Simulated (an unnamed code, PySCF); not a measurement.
# C4H7BF2: results and run times by method

C4H7BF2 (SMILES CC1(B(F)F)CC1) has 14 atoms, and is taken here as neutral and with spin multiplicity 1.

Neighbour distances: B–F 1.32 Å, C–C 1.50 to 1.52 Å, B–C 1.57 Å, C–H 1.08 to 1.09 Å. Single points, run with the unnamed code. Each run used 4 threads of an Arm Neoverse V1.
- r²SCAN-D4 (def2-SVP, 133 functions; no search from other starts): 1.7 s; energy −380.79172 hartree
- HF (STO-3G, 42 functions): 0.16 s; energy −374.25160 hartree

No ratio is drawn from the two times, since the runs differ in settings.

Another geometry was used too. Neighbour distances: B–F 1.32 Å, C–C 1.48 to 1.52 Å, B–C 1.55 Å, C–H 1.08 to 1.09 Å. NMR calculation with field gradients and fields on a grid, run with PySCF 2.14.0 (with in-house routines). Settings: pcSseg-1 (154 functions); density fitting; PBE0. Result: mean C shielding 172.5 ppm, mean H shielding 30.85 ppm, HOMO–LUMO gap 8.72 eV.

The r²SCAN-D4/def2-SVP run was launched with `dft run input.yaml --threads 4 --pin off --max-ram 7830MiB --events-out events.jsonl --progress --plain --runs-dir runs`.

Times are wall-clock times, each measured once on a host shared with other jobs, which makes it rough. The unnamed code was a development build of December 2026, and later builds may differ in speed. Unless noted, its times include a search for a lower state from other starts. Results belong to these settings; their convergence is not shown here.
